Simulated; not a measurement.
# GaAlSi2H3 at 2 levels of theory: results, times and hardware

GaAlSi2H3 has 7 atoms, and is taken here with a charge of +1 and with spin multiplicity 1. A run at the CCSD(T)/def2-SVP level (101 basis functions) took 4.5 s, on 1 thread of an AMD EPYC 9R45 (Zen 5).

Neighbour distances include: Ga–Si 2.29 to 2.71 Å, Ga–Al 2.60 Å, Si–Si 2.20 Å, Al–Si 2.34 Å. Single points, run with an electronic-structure code. Each one ran with 1 thread of an AMD EPYC 9R45 (Zen 5).
- MP2 (def2-TZVPP, 216 functions; 24 frozen orbitals): 4.8 s; energy −2744.99297 hartree, correlation energy −0.51117 hartree
- CCSD(T) (def2-SVP, 101 functions; 24 frozen orbitals): 4.5 s; energy −2744.44608 hartree, correlation energy −0.49895 hartree

No cost ratio is given, since the runs differ in settings.

The CCSD(T)/def2-SVP run was launched with `dft run input.yaml --threads 1 --pin off --max-ram 2610MiB --events-out events.jsonl --progress --plain --runs-dir runs`.

Times are wall-clock times, each measured once on a host shared with other jobs, which makes it rough. The times of the program are those of a development build of December 2026. Unless noted, its times include a search for a lower state from other starts. Results belong to these settings; their convergence is not shown here.
